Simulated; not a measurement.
The cost of calculations on C2H3NSSi

C2H3NSSi (SMILES N#C[SiH]1CS1) has 8 atoms, and is taken here as neutral and with spin multiplicity 1. A run at the CCSD(T)/def2-TZVPP level (219 basis functions) finished in 1.9 min, on 2 threads of an Arm Neoverse V1. Every run below took under five minutes.

Neighbour distances include: Si–S 2.07 Å, C–S 1.87 Å, Si–C 1.83 to 1.84 Å, C–N 1.15 Å. Single points, run with an electronic-structure code. Hardware for each run: 2 threads of an Arm Neoverse V1.

Method      Basis                       Energy (hartree)  Correlation energy (hartree)  HOMO–LUMO gap (eV)  Dipole (D)  Wall time  Notes
LDA         def2-TZVPP (219 functions)  −816.82877        –                             3.89                –           1.8 s
BLYP-D4     def2-TZVPP (219 functions)  −820.49179        –                             3.97                –           2.8 s
B97M-V      def2-TZVPP (219 functions)  −820.34067        –                             4.55                –           15 s
r²SCAN-D4   def2-TZVPP (219 functions)  −820.39190        –                             4.42                3.27        7.5 s      also forces
HSE06-D4    def2-TZVPP (219 functions)  −820.08431        –                             5.31                –           4.9 s
PBE0-D4     def2-TZVPP (219 functions)  −820.10549        –                             6.08                –           4.4 s
r²SCANh-D4  def2-TZVPP (219 functions)  −820.37978        –                             5.19                –           8.0 s
B2PLYP      def2-TZVPP (219 functions)  −820.16769        –                             –                   –           8.0 s      13 frozen orbitals
MP2         def2-QZVPP (401 functions)  −819.33596        −0.84388                      –                   –           27 s       13 frozen orbitals
RPA@PBE     def2-TZVPP (219 functions)  −819.68627        −1.27657                      –                   –           6.5 s      13 frozen orbitals
CCSD(T)     def2-TZVPP (219 functions)  −819.32680        −0.85996                      –                   –           1.9 min    13 frozen orbitals

With matching settings and hardware, B2PLYP/def2-TZVPP took about 4.6 times as long as LDA/def2-TZVPP, RPA@PBE/def2-TZVPP about 3.7 times and CCSD(T)/def2-TZVPP about 66 times. No ratio to LDA/def2-TZVPP is drawn for r²SCAN-D4/def2-TZVPP or MP2/def2-QZVPP, since the runs differ in settings.

The CCSD(T)/def2-TZVPP run was launched with:
    dft run in.yaml --threads 2 --pin off --events-out ev --progress --plain --max-ram 4352MiB

Each time is the wall time of a single run on a shared host, where other jobs can slow it. The program was a development build of December 2026, and later builds may differ in speed. Unless noted, its times include a search for a lower state from other starts. Results belong to these settings; their convergence is not shown here.
